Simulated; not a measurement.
# Ge15Si at 2 levels of theory: results, times and hardware

The system is a periodic cell of composition Ge15Si. A run at the HSE06 level (128 atoms, 1×1×1 k mesh) finished in 3.2 min, on one NVIDIA GB200 GPU and 8 threads of an Arm Neoverse V2. Every run below took under five minutes.

Cell: 128 atoms, space group P1, edges of 15.997 Å, angles of 60°, 22.61 Å³ per atom. Single point with forces, populations and analysis of states, computed with an electronic-structure code. Settings: plane waves to 420 eV with PAW; a 1×1×1 k mesh; no spin polarisation. HSE06 took 3.2 min on one NVIDIA GB200 GPU and 8 threads of an Arm Neoverse V2. Result: gap 0.87 eV, largest force 0.085 eV/Å.

Starting cell: 128 atoms, space group P1, edges of 16.012 Å, angles of 60°, 22.68 Å³ per atom. Relaxation of the atoms and part of the cell, computed with an electronic-structure code. Further output: populations. Settings: plane waves to 420 eV with PAW; a 1×1×1 shifted k mesh; no spin polarisation. PBEsol took 8.9 s on one NVIDIA GB200 GPU and 8 threads of an Arm Neoverse V2. Result: relaxed volume 22.61 Å³/atom, gap 0.58 eV.

The HSE06 run was launched with `dft run in.yaml --threads 8 --pin off --max-ram 118750MiB --runs-dir r --events-out ev --progress --plain --backend cuda --devices 0, --max-vram 170GiB`.

Times are wall-clock times, each measured once on a shared host, where other jobs can slow it. Other jobs may have used the GPU too. The times of the program are those of a development build of December 2026. Gaps are read on the k mesh, which can miss the band edges. Results belong to these settings; their convergence is not shown here.
